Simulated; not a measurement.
# The cost of calculations on CH11ClSi4

CH11ClSi4 (SMILES C[SiH2][Si]([SiH3])([SiH3])Cl) has 17 atoms, and is taken here as neutral and with spin multiplicity 1. A run at the r²SCAN-D4/def2-SVP level (159 basis functions) finished in 1.7 s, on 4 threads of an Intel Xeon Platinum 8375C (Ice Lake). Every run below took under ten seconds.

Neighbour distances include: Si–Cl 2.10 Å, Si–Si 2.35 Å, Si–C 1.90 Å, Si–H 1.47 Å. Single points, computed with an electronic-structure code. Each run used 4 threads of an Intel Xeon Platinum 8375C (Ice Lake).

| Method | Basis | Energy (hartree) | Wall time | Notes |
| --- | --- | --- | --- | --- |
| r²SCAN-D4 | def2-SVP (159 functions) | −1662.24224 | 1.7 s | no search from other starts |
| HF | STO-3G (61 functions) | −1640.92931 | 0.24 s |  |

No cost ratio is given, since the runs differ in settings.

The r²SCAN-D4/def2-SVP run was launched with `dft run input.yaml --threads 4 --pin off --max-ram 7830MiB --events-out events.jsonl --progress --plain --runs-dir runs`.

Times are wall-clock times, each measured once on a host shared with other jobs, which makes it rough. The times of the program are those of a development build of December 2026. Unless noted, its times include a search for a lower state from other starts. The results hold for the settings shown, and need not be converged.
